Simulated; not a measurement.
# Na2Ti2O5 at 2 levels of theory: results, times and hardware

The system is a periodic cell of composition Na2Ti2O5. A run at the r²SCAN level (36 atoms, 5×2×3 k mesh) finished in 14 min, on 1 thread of an Arm Neoverse N1.

Cell: 36 atoms, space group P2_1/c, edges of 5.497, 12.150 and 10.770 Å, angles of 90°, 120.1° and 90°, 17.28 Å³ per atom. Single points with forces, stress, populations and field gradients, computed with an electronic-structure code. Settings: a 5×2×3 k mesh; no spin polarisation. Each one ran with 1 thread of an Arm Neoverse N1.

| Method | Basis | Gap (eV) | Pressure (GPa) | Largest force (eV/Å) | Wall time |
| --- | --- | --- | --- | --- | --- |
| PBE | PAW, 420 eV | 3.71 | −0.7 | 0.189 | 6.6 min |
| r²SCAN | PAW, 500 eV | 4.12 | −3.1 | 0.463 | 14 min |

No ratio is drawn from the two times, since the runs differ in settings.

The r²SCAN run was launched with `dft run input.yaml --threads 1 --pin off --max-ram 3072MiB --backend cpu --events-out ev --progress --plain --runs-dir out`.

Each time is the wall time of a single run on a shared host, where other jobs can slow it. The program was a development build of December 2026, and later builds may differ in speed. Gaps are read on the k mesh, which can miss the band edges. The results hold for the settings shown, and need not be converged.
